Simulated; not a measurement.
The cost of calculations on CuN2H3

CuN2H3 has 6 atoms, and is taken here as neutral and with spin multiplicity 1. A run at the r²SCAN-D4/def2-SVP level (74 basis functions) needed 7.5 s, on 1 thread of an AMD EPYC (Zen 3). Every run below took under ten seconds.

Neighbour distances: Cu–N 1.81 to 1.89 Å, N–N 1.32 Å, Cu–H 1.46 Å, N–H 1.03 to 1.04 Å. Single points, computed with an electronic-structure code. Each run used 1 thread of an AMD EPYC (Zen 3).

Method     Basis                    Energy (hartree)  Wall time  Notes
r²SCAN-D4  def2-SVP (74 functions)  −1751.34219       7.5 s      no search from other starts
HF         STO-3G (31 functions)    −1729.45231       9.1 s

No cost ratio is given, since the runs differ in settings. A busy host probably lengthened the runs of r²SCAN-D4/def2-SVP and HF/STO-3G.

The r²SCAN-D4/def2-SVP run was launched with:
    dft run input.yaml --threads 1 --pin off --max-ram 2610MiB --events-out events.jsonl --progress --plain --runs-dir runs

Each time is the wall time of a single run on a host shared with other jobs, which makes it rough. The program was a development build of December 2026, and later builds may differ in speed. Unless noted, its times include a search for a lower state from other starts. Results belong to these settings; their convergence is not shown here.
